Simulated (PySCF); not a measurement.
# C11H12: results and run times by method

C11H12 (SMILES C=CC#CC=CC#CC(C)C) has 23 atoms, and is taken here as neutral and with spin multiplicity 1. An NMR calculation at the PBE0/pcSseg-1 level (247 basis functions) finished in 61 s in PySCF, on 2 threads of an Intel Xeon Platinum 8259CL (Cascade Lake). Every run below took under five minutes.

Neighbour distances: C–C 1.22 to 1.53 Å, C–H 1.09 to 1.11 Å. NMR calculations, computed with PySCF 2.14.0 (with in-house routines). Settings: pcSseg-1 (247 functions); density fitting. Each run used 2 threads of an Intel Xeon Platinum 8259CL (Cascade Lake).
- CAM-B3LYP: 54 s; mean C shielding 90.7 ppm, mean H shielding 28.01 ppm, HOMO–LUMO gap 6.48 eV
- PBE0 (also field gradients, a triplet excitation and fields on a grid): 61 s; mean C shielding 93.3 ppm, mean H shielding 27.92 ppm, HOMO–LUMO gap 4.31 eV

No cost ratio is given, since the runs differ in settings.

Times are wall-clock times, each measured once on a host shared with other jobs, which makes it rough. Results belong to these settings; their convergence is not shown here.
